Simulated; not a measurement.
# The cost of calculations on CH5AlClIn

CH5AlClIn has 9 atoms, and is taken here as neutral and with spin multiplicity 1. A run at the r²SCAN-D4/def2-SVP level (101 basis functions) took 2.3 s, on 2 threads of an Arm Neoverse V2. Every run below took under ten seconds.

Neighbour distances include: In–Cl 2.70 Å, In–Al 3.10 Å, C–Cl 1.80 Å, Al–C 2.06 Å. Single points, run with an electronic-structure code. Each run used 2 threads of an Arm Neoverse V2.
- r²SCAN-D4 (def2-SVP, 101 functions; no search from other starts; core potential): 2.3 s; energy −933.61981 hartree
- HF (STO-3G, 55 functions): 0.46 s; energy −6416.74560 hartree

No ratio is drawn from the two times, since the runs differ in settings.

The r²SCAN-D4/def2-SVP run was launched with `dft run input.yaml --threads 2 --pin off --max-ram 4350MiB --events-out events.jsonl --progress --plain --runs-dir runs`.

Each time is the wall time of a single run on a shared host, where other jobs can slow it. The program was a development build of December 2026, and later builds may differ in speed. Unless noted, its times include a search for a lower state from other starts. The results hold for the settings shown, and need not be converged.
